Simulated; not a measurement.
How long does CCSD(T) take for AlSiH4O?

AlSiH4O has 7 atoms, and is taken here as neutral and with spin multiplicity 2. A run at the CCSD(T)/def2-TZVPP level (171 basis functions) finished in 72 s, on 2 threads of an Arm Neoverse V1. Every run below took under five minutes.

Neighbour distances include: Al–Si 2.38 Å, Al–O 1.70 Å, Si–H 1.49 Å, Al–H 1.58 Å. Single points, computed with an electronic-structure code. Settings: def2-TZVPP (171 functions); unrestricted. Hardware for each run: 2 threads of an Arm Neoverse V1.

Method     Energy (hartree)  Correlation energy (hartree)  Wall time  Notes
PBE-D4     −609.23804        –                             2.6 s
r²SCAN-D4  −609.51772        –                             6.0 s
B3LYP-D4   −609.66240        –                             3.7 s
PBE0-D4    −609.29028        –                             3.7 s
ωB97M-V    −609.53248        –                             12 s
CCSD(T)    −608.59155        −0.47824                      72 s       11 frozen orbitals

No ratio to PBE-D4 is drawn for the higher levels, because of different settings or searches for a lower state.

Neighbour distances at the start include: Al–Si 2.38 Å, Al–O 1.65 Å, Si–H 1.48 Å, Al–H 1.56 Å. Geometry optimisations, computed with an electronic-structure code. Settings: unrestricted.

Method   Basis                      Energy (hartree)  Dipole (D)  Wall time  Hardware
r²SCAN   def2-SVP (70 functions)    −609.23165        1.40        79 s       2 threads, Arm Neoverse V2
PBE0-D4  def2-TZVP (129 functions)  −609.28762        1.07        2.0 min    2 threads, Intel Xeon Platinum 8259CL (Cascade Lake)

No cost ratio is given, since the runs differ in hardware and settings.

The CCSD(T)/def2-TZVPP run was launched with:
    dft run in.yaml --threads 2 --pin off --events-out ev --progress --plain --max-ram 4352MiB

Each time is the wall time of a single run on a host shared with other jobs, which makes it rough. The times of the program are those of a development build of December 2026. Unless noted, its times include a search for a lower state from other starts. The results hold for the settings shown, and need not be converged.
